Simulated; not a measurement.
How long does MP2 take for C12H6S3?

C12H6S3 (SMILES c1cc2c(s1)c1ccsc1c1ccsc21) has 21 atoms, and is taken here as neutral and with spin multiplicity 1. A run at the MP2/def2-SVP level (252 basis functions) needed 18 s, on 4 threads of an Arm Neoverse V1, building on an earlier run. Every run below took under five minutes.

Neighbour distances: C–S 1.74 to 1.75 Å, C–C 1.37 to 1.44 Å, C–H 1.10 Å. Single points, run with an electronic-structure code. Settings: no search from other starts. Each run used 4 threads of an Arm Neoverse V1.

Method          Basis                      Energy (hartree)  Correlation energy (hartree)  HOMO–LUMO gap (eV)  Wall time  Notes
PBE-D3(BJ)-ATM  6-31G (159 functions)      −1657.24383       –                             –                   6.5 s      scalar-relativistic; also forces
r²SCAN-D4       def2-TZVP (519 functions)  −1655.36702       –                             3.71                41 s       started from an earlier run; also forces
PBE0-D4         def2-TZVP (519 functions)  −1654.76380       –                             5.08                74 s       started from an earlier run; also forces
MP2             def2-SVP (252 functions)   −1651.71717       −1.94930                      –                   18 s       27 frozen orbitals; started from an earlier run

No ratio to PBE-D3(BJ)-ATM/6-31G is drawn for r²SCAN-D4/def2-TZVP, PBE0-D4/def2-TZVP or MP2/def2-SVP, since the runs differ in settings.

The MP2/def2-SVP run was launched with:
    dft run in.yaml --threads 4 --pin off --events-out ev --progress --plain --max-ram 6963MiB

Each time is the wall time of a single run on a host shared with other jobs, which makes it rough. The times of the program are those of a development build of December 2026. Results belong to these settings; their convergence is not shown here.
